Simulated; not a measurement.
# What BLYP and CCSD(T) cost for C2H4ClFOSi

C2H4ClFOSi (SMILES O=CC(F)[SiH2]Cl) has 10 atoms, and is taken here as neutral and with spin multiplicity 1. A run at the CCSD(T)/def2-TZVPP level (264 basis functions) took 3.2 min, on 4 threads of an AMD EPYC 7B13 (Zen 3). Every run below took under five minutes.

Neighbour distances include: Si–Cl 2.04 Å, Si–C 1.91 Å, C–F 1.38 Å, C–O 1.20 Å. Single points, run with an electronic-structure code. Hardware for each run: 4 threads of an AMD EPYC 7B13 (Zen 3).

| Method | Basis | Energy (hartree) | Correlation energy (hartree) | HOMO–LUMO gap (eV) | Dipole (D) | Wall time | Notes |
| --- | --- | --- | --- | --- | --- | --- | --- |
| BLYP-D4 | def2-TZVPP (264 functions) | −1003.49637 | – | 3.82 | – | 2.3 s |  |
| revPBE-D4 | def2-TZVPP (264 functions) | −1003.33406 | – | 3.81 | – | 2.6 s |  |
| B97M-V | def2-TZVPP (264 functions) | −1003.28332 | – | 4.57 | – | 7.0 s |  |
| r²SCAN-D4 | def2-TZVPP (264 functions) | −1003.35635 | – | 4.31 | 0.34 | 4.3 s | also forces |
| CAM-B3LYP-D4 | def2-TZVPP (264 functions) | −1003.47393 | – | 9.14 | – | 4.4 s |  |
| HSE06-D4 | def2-TZVPP (264 functions) | −1002.97220 | – | 5.68 | – | 4.4 s |  |
| PBE0-D4 | def2-TZVPP (264 functions) | −1002.99858 | – | 6.48 | – | 3.3 s |  |
| B2PLYP | def2-TZVPP (264 functions) | −1003.11445 | – | – | – | 6.5 s | 14 frozen orbitals |
| MP2 | def2-QZVPP (488 functions) | −1002.18826 | −1.19515 | – | – | 25 s | 14 frozen orbitals |
| RPA@PBE | def2-TZVPP (264 functions) | −1002.65039 | −1.76778 | – | – | 4.7 s | 14 frozen orbitals |
| CCSD(T) | def2-TZVPP (264 functions) | −1002.15127 | −1.19100 | – | – | 3.2 min | 14 frozen orbitals |

With matching settings and hardware, B2PLYP/def2-TZVPP took about 2.9 times as long as BLYP-D4/def2-TZVPP, RPA@PBE/def2-TZVPP about 2.1 times and CCSD(T)/def2-TZVPP about 86 times. No ratio to BLYP-D4/def2-TZVPP is drawn for r²SCAN-D4/def2-TZVPP or MP2/def2-QZVPP, since the runs differ in settings.

The CCSD(T)/def2-TZVPP run was launched with `dft run in.yaml --threads 4 --pin off --events-out ev --progress --plain --max-ram 10444MiB`.

Times are wall-clock times, each measured once on a shared host, where other jobs can slow it. The program was a development build of December 2026, and later builds may differ in speed. Unless noted, its times include a search for a lower state from other starts. Results belong to these settings; their convergence is not shown here.
